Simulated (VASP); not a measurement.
# MnRhP: results and run times by method

The system is a crystal of composition MnRhP. A run at the r²SCAN level (9 atoms, 7×7×9 k mesh) took 8.2 min in VASP, with 4 MPI ranks on an AMD EPYC 9R14 (Zen 4). Every run below took under ten minutes.

Cell: 9 atoms, space group P-62m, edges of 5.996, 5.996 and 3.682 Å, angles of 90°, 90° and 120°, 12.74 Å³ per atom. Single points with forces, stress, populations and field gradients, computed with VASP 6.6.1. Settings: a 7×7×9 k mesh; spin-polarised.

| Method | Basis | Gap (eV) | Pressure (GPa) | Largest force (eV/Å) | Net moment (μB) | Wall time | Hardware |
| --- | --- | --- | --- | --- | --- | --- | --- |
| PBE | PAW (Mn_pv, P, Rh_pv), 400 eV | none | 9.6 | 0.519 | 9.15 | 6.5 min | 1 MPI rank, Intel Xeon |
| r²SCAN | PAW (Mn_pv, P, Rh_pv), 440 eV | none | 11.3 | 0.608 | 9.59 | 8.2 min | 4 MPI ranks, AMD EPYC 9R14 (Zen 4) |

No ratio is drawn from the two times, since the runs differ in hardware and settings. The forces show that the atoms are well away from equilibrium. The time of r²SCAN includes a first step with PBE, which took 1.8 min.

Each step of the r²SCAN run was launched with `mpirun -np 4 vasp_std > vasp.out`.

Times are wall-clock times, each measured once on a shared host, where other jobs can slow it. Results belong to these settings; their convergence is not shown here.
